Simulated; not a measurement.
# Ba8Zr8O23 at 4 levels of theory: results, times and hardware

The system is a supercell of composition Ba8Zr8O23 with a charge of +2 per cell. A run at the HSE06 level (39 atoms, 1×1×1 shifted k mesh) needed 16 s, on one NVIDIA H100 GPU and 2 threads of an AMD EPYC 7R13 (Zen 3).

Cell: 39 atoms, edges of 8.362 Å, angles of 90°, 14.99 Å³ per atom. Single points with forces, populations and analysis of states, run with an electronic-structure code. Settings: a 1×1×1 shifted k mesh; no spin polarisation; symmetry off.
- PBE (plane waves to 420 eV with PAW): 22 s on 2 threads of an AMD EPYC 7R13 (Zen 3); gap 3.16 eV, largest force 0.116 eV/Å
- r²SCAN (plane waves to 500 eV with PAW): 39 s on 2 threads of an AMD EPYC 7R13 (Zen 3); gap 3.47 eV, largest force 0.112 eV/Å
- HSE06 (plane waves to 420 eV with PAW): 16 s on one NVIDIA H100 GPU and 2 threads of an AMD EPYC 7R13 (Zen 3); gap 4.47 eV, largest force 0.118 eV/Å
- PBE0 (plane waves to 420 eV with PAW): 15 s on one NVIDIA H100 GPU and 2 threads of an AMD EPYC 7R13 (Zen 3); gap 5.21 eV, largest force 0.117 eV/Å

No ratio to PBE is drawn for r²SCAN, HSE06 or PBE0, since the runs differ in hardware or settings. From PBE to HSE06 the gap goes from 3.16 to 4.47 eV.

The HSE06 run was launched with `dft run in.yaml --threads 2 --pin off --max-ram 20900MiB --runs-dir r --events-out ev --progress --plain --backend cuda --devices 0, --max-vram 18GiB`.

Each time is the wall time of a single run on a host shared with other jobs, which makes it rough. Other jobs may have used the GPU too. The program was a development build of December 2026, and later builds may differ in speed. Gaps lie between the cell's highest filled and lowest empty level on the k mesh. The 1×1×1 mesh is coarse, and a denser one would cost more. The results hold for the settings shown, and need not be converged.
